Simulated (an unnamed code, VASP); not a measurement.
# Al15N15Se at 4 levels of theory: results, times and hardware

The system is a supercell of composition Al15N15Se. A run at the HSE06 level (31 atoms, 1×1×1 shifted k mesh) finished in 34 s in the unnamed code, on 8 threads of an Intel Xeon Platinum 8259CL (Cascade Lake), building on an earlier run.

Cell: 31 atoms, edges of 6.260, 6.260 and 10.035 Å, angles of 90°, 90° and 120°, 10.98 Å³ per atom. Single points with forces, run with the unnamed code. Settings: a 1×1×1 shifted k mesh; spin-polarised; total moment held. Each one ran with 8 threads of an Intel Xeon Platinum 8259CL (Cascade Lake).

| Method | Basis | Gap (eV) | Largest force (eV/Å) | Net moment (μB) | Wall time | Notes |
| --- | --- | --- | --- | --- | --- | --- |
| LDA | PAW (an earlier set), 420 eV | 0.10 | 0.139 | 2.00 | 3.4 s |  |
| PBE | PAW (an earlier set), 550 eV | 0.28 | 0.008 | 2.00 | 5.1 s |  |
| r²SCAN | PAW (an earlier set), 500 eV | 0.80 | 0.523 | 2.00 | 7.2 s |  |
| HSE06 | PAW (an earlier set), 420 eV | 1.66 | 0.354 | 2.00 | 34 s | started from an earlier run; also populations, field gradients and analysis of states |

No ratio to PBE is drawn for r²SCAN or HSE06, since the runs differ in settings. The gap is 1.56 eV wider with HSE06 than with LDA. At one k point in this cell, the results of HSE06 may be off.

Cell: 31 atoms, edges of 6.260, 6.260 and 10.035 Å, angles of 90°, 90° and 120°, 10.98 Å³ per atom. Its atoms' positions may differ from those above. Single points with forces and stress, computed with VASP 6.6.1. Settings: a 1×1×1 shifted k mesh; no spin polarisation.

| Method | Basis | Gap (eV) | Pressure (GPa) | Largest force (eV/Å) | Hardware | Notes |
| --- | --- | --- | --- | --- | --- | --- |
| PBE | PAW (Al, N, Se), 520 eV | 0.20 | 3.9 | 0.469 | 1 MPI rank, Intel Xeon Platinum 8481C (Sapphire Rapids) |  |
| r²SCAN | PAW (Al, N, Se), 580 eV | – | −0.7 | 0.313 | 1 MPI rank, Intel Xeon (Emerald Rapids) | symmetry off; also fields on a grid |
| HSE06 | PAW (Al, N, Se), 520 eV | 0.98 | −1.9 | 0.204 | 1 MPI rank, Intel Xeon (Emerald Rapids) | PRECFOCK = Fast; symmetry off |

The gap is 0.78 eV wider with HSE06 than with PBE.

The HSE06 (unnamed code) run was launched with `dft run input.yaml --threads 8 --pin off --max-ram 18841MiB --backend cpu --events-out ev --progress --plain --runs-dir out`.

Each time is the wall time of a single run on a host shared with other jobs, which makes it rough. The times of the unnamed code are those of a development build of December 2026. With spin, its times can include a search for a lower state. Gaps lie between the cell's highest filled and lowest empty level on the k mesh. The 1×1×1 mesh is coarse, and a denser one would cost more. The results hold for the settings shown, and need not be converged.
